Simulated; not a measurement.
# GeSi2H6Cl2 at 2 levels of theory: results, times and hardware

GeSi2H6Cl2 (SMILES Cl[SiH2][SiH2][GeH2][Cl]) has 11 atoms, and is taken here as neutral and with spin multiplicity 1. A run at the r²SCAN-D4/def2-SVP level (134 basis functions) finished in 4.2 s, on 2 threads of an Arm Neoverse V2. Every run below took under ten seconds.

Neighbour distances include: Ge–Cl 2.12 Å, Ge–Si 2.36 Å, Si–Cl 2.02 Å, Si–Si 2.32 Å. Single points, computed with an electronic-structure code. Hardware for each run: 2 threads of an Arm Neoverse V2.
- r²SCAN-D4 (def2-SVP, 134 functions; no search from other starts): 4.2 s; energy −3579.23148 hartree, HOMO–LUMO gap 5.65 eV
- HF (STO-3G, 60 functions): 0.42 s; energy −3535.77704 hartree

No cost ratio is given, since the runs differ in settings.

The r²SCAN-D4/def2-SVP run was launched with `dft run input.yaml --threads 2 --pin off --max-ram 6090MiB --events-out events.jsonl --progress --plain --runs-dir runs`.

Times are wall-clock times, each measured once on a shared host, where other jobs can slow it. The times of the program are those of a development build of December 2026. Unless noted, its times include a search for a lower state from other starts. The results hold for the settings shown, and need not be converged.
